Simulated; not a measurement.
# What PBE and MP2 cost for C2H3O2Si

C2H3O2Si has 8 atoms, and is taken here as neutral and with spin multiplicity 2. A run at the MP2/def2-SVP level (89 basis functions) took 3.9 s, on 1 thread of an Intel Xeon Platinum 8259CL (Cascade Lake). Every run below took under ten seconds.

Neighbour distances include: Si–O 1.71 Å, Si–C 2.16 Å, C–O 1.39 to 1.40 Å, C–C 1.32 Å. Single points, run with an electronic-structure code. Settings: def2-SVP (89 functions); unrestricted. Each run used 1 thread of an Intel Xeon Platinum 8259CL (Cascade Lake).
- PBE: 5.1 s; energy −517.21065 hartree
- r²SCAN: 7.8 s; energy −517.47098 hartree
- HF: 3.3 s; energy −515.81584 hartree
- B3LYP: 5.7 s; energy −517.63098 hartree
- PBE0-D4: 5.7 s; energy −517.24570 hartree
- MP2 (9 frozen orbitals): 3.9 s; energy −516.48527 hartree, correlation energy −0.66942 hartree

No ratio to PBE is drawn for the higher levels, because of different settings or searches for a lower state. ⟨S²⟩ of the unrestricted determinant reaches 0.92, against 0.75 for a pure spin state.

The MP2 run was launched with `dft run job.yaml --threads 1 --pin off --max-ram 3480MiB --events-out events.jsonl --progress --plain --runs-dir runs`.

Times are wall-clock times, each measured once on a shared host, where other jobs can slow it. The times of the program are those of a development build of December 2026. Unless noted, its times include a search for a lower state from other starts. Results belong to these settings; their convergence is not shown here.
